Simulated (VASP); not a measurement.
# AmTe2: results and run times by method

The system is a crystal of composition AmTe2. A run at the r²SCAN level (6 atoms, 6×6×4 k mesh) needed 16 min in VASP, with 4 MPI ranks on an Intel Xeon 6975P-C (Granite Rapids).

Cell: 6 atoms, space group P4/nmm, edges of 4.492, 4.492 and 9.526 Å, angles of 90°, 32.03 Å³ per atom. Single point with forces, stress, populations and fields on a grid, run with VASP 6.6.1. Settings: plane waves to 800 eV with PAW (Am, Te); a 6×6×4 k mesh; spin-polarised. r²SCAN took 16 min with 4 MPI ranks on an Intel Xeon 6975P-C (Granite Rapids). Result: no gap, pressure −2.2 GPa, largest force 0.016 eV/Å, net moment 12.67 μB.

The time of r²SCAN includes a first step with PBE, which took 7.3 min.

Another cell: 6 atoms, space group P4/nmm, edges of 4.457, 4.457 and 9.306 Å, angles of 90°, 30.81 Å³ per atom. Single point with forces, stress and populations, computed with VASP 6.6.1. Settings: plane waves to 500 eV with PAW (Am, Te); a 4×4×4 k mesh; spin-polarised. PBE took 11 min with 1 MPI rank on an Intel Xeon Platinum 8375C (Ice Lake). Result: no gap, pressure −1.1 GPa, largest force 0.058 eV/Å, net moment 12.62 μB.

Each step of the r²SCAN run was launched with `mpirun -np 4 vasp_std > vasp.out`.

Each time is the wall time of a single run on a host shared with other jobs, which makes it rough. Some runs may not have reached the lowest state. The results hold for the settings shown, and need not be converged.
